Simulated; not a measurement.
# How long does CCSD(T) take for C8H8?

C8H8 (SMILES CC#CC#CC1CC1) has 16 atoms, and is taken here as neutral and with spin multiplicity 1. A run at the CCSD(T)/def2-TZVPP level (360 basis functions) took 12 s, on one NVIDIA H100 GPU and 2 threads of an AMD EPYC 7R13 (Zen 3).

Neighbour distances: C–C 1.21 to 1.51 Å, C–H 1.08 to 1.09 Å. Single points, computed with an electronic-structure code. Each one ran with one NVIDIA H100 GPU and 2 threads of an AMD EPYC 7R13 (Zen 3).

| Method | Basis | Energy (hartree) | Correlation energy (hartree) | HOMO–LUMO gap (eV) | Dipole (D) | Wall time | Notes |
| --- | --- | --- | --- | --- | --- | --- | --- |
| BLYP-D4 | def2-TZVPP (360 functions) | −309.52679 | – | 4.28 | – | 2.5 s |  |
| revPBE-D4 | def2-TZVPP (360 functions) | −309.59137 | – | 4.31 | – | 2.4 s |  |
| B97M-V | def2-TZVPP (360 functions) | −309.65185 | – | 4.74 | – | 3.6 s |  |
| r²SCAN-D4 | def2-TZVPP (360 functions) | −309.44758 | – | 4.65 | 0.37 | 3.1 s | also forces |
| CAM-B3LYP-D4 | def2-TZVPP (360 functions) | −309.46097 | – | 8.54 | – | 6.0 s |  |
| HSE06-D4 | def2-TZVPP (360 functions) | −309.24288 | – | 5.47 | – | 4.5 s |  |
| PBE0-D4 | def2-TZVPP (360 functions) | −309.26153 | – | 6.23 | – | 2.3 s |  |
| PBE-QIDH | def2-TZVPP (360 functions) | −309.19747 | – | – | – | 6.0 s | 8 frozen orbitals |
| MP2 | def2-QZVPP (696 functions) | −308.92805 | −1.34558 | – | – | 7.5 s | 8 frozen orbitals |
| RPA@PBE | def2-TZVPP (360 functions) | −309.52364 | −2.02609 | – | – | 4.4 s | 8 frozen orbitals |
| CCSD(T) | def2-TZVPP (360 functions) | −308.93753 | −1.36777 | – | – | 12 s | 8 frozen orbitals |

No ratio to BLYP-D4/def2-TZVPP is drawn for the higher levels, because of different settings or a GPU on a shared host.

The CCSD(T)/def2-TZVPP run was launched with `dft run in.yaml --threads 2 --pin off --events-out ev --progress --plain --max-ram 32768MiB --backend cuda --devices 0, --max-vram 18GiB`.

Times are wall-clock times, each measured once on a host shared with other jobs, which makes it rough. Other jobs may have used the GPU too. The times of the program are those of a development build of December 2026. Unless noted, its times include a search for a lower state from other starts. Results belong to these settings; their convergence is not shown here.
